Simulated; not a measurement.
# GaH3SCl2 at 2 levels of theory: results, times and hardware

GaH3SCl2 has 7 atoms, and is taken here as neutral and with spin multiplicity 1. A geometry optimisation at the CAM-B3LYP-D4/def2-SVP level (101 basis functions) finished in 18 s, on 4 threads of an Arm Neoverse V2. Every run below took under a minute.

Neighbour distances at the start: Ga–Cl 2.13 Å, Ga–S 2.24 Å, S–H 1.35 Å, H–H 0.72 Å. No bond of normal length joins GaHSCl2 and H2, which come within 2.52 Å. Geometry optimisation, run with an electronic-structure code. Settings: def2-SVP (101 functions). CAM-B3LYP-D4 took 18 s on 4 threads of an Arm Neoverse V2. Result: energy −3244.86323 hartree, dipole 1.56 D.

Neighbour distances at the start: Ga–Cl 2.15 Å, Ga–S 2.25 Å, S–H 1.36 Å, H–H 0.72 Å. No bond of normal length joins GaHSCl2 and H2, which come within 2.47 Å. Geometry optimisation, computed with an electronic-structure code. Settings: def2-SVP (101 functions). PBE-D4 took 17 s on 2 threads of an Intel Xeon Platinum 8488C (Sapphire Rapids). Result: energy −3243.86701 hartree, dipole 1.56 D.

The CAM-B3LYP-D4 run was launched with `dft run input.yaml --threads 4 --pin off --max-ram 5120MiB --backend cpu --events-out ev --progress --plain --runs-dir out`.

Times are wall-clock times, each measured once on a shared host, where other jobs can slow it. The program was a development build of December 2026, and later builds may differ in speed. Unless noted, its times include a search for a lower state from other starts. The results hold for the settings shown, and need not be converged.
